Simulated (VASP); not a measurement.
# HfCuHg2 at 2 levels of theory: results, times and hardware

The system is a crystal of composition HfCuHg2. A run at the HSE06 level (4 atoms, 3×3×3 k mesh) finished in 12 min in VASP, with 1 MPI rank on an Intel Xeon Platinum 8488C (Sapphire Rapids).

Cell: 4 atoms, space group F-43m, edges of 4.952 Å, angles of 60°, 21.46 Å³ per atom. Single points with fields on a grid, run with VASP 6.6.1. Settings: no spin polarisation.

| Method | Basis | k mesh | Gap (eV) | Pressure (GPa) | Wall time | Hardware |
| --- | --- | --- | --- | --- | --- | --- |
| PBE | PAW (Cu, Hf_pv, Hg), 600 eV | 8×8×8 | none | −9.2 | 75 s | 1 MPI rank, AMD EPYC 7R13 (Zen 3) |
| HSE06 | PAW (Cu, Hf_pv, Hg), 520 eV | 3×3×3 | none | −13.0 | 12 min | 1 MPI rank, Intel Xeon Platinum 8488C (Sapphire Rapids) |

No cost ratio is given, since the runs differ in hardware and settings. The time of HSE06 includes a first step with PBE, which took 15 s.

Each step of the HSE06 run was launched with `mpirun -np 1 vasp_std > vasp.out`.

Each time is the wall time of a single run on a host shared with other jobs, which makes it rough. The 3×3×3 mesh is coarse, and a denser one would cost more. Results belong to these settings; their convergence is not shown here.
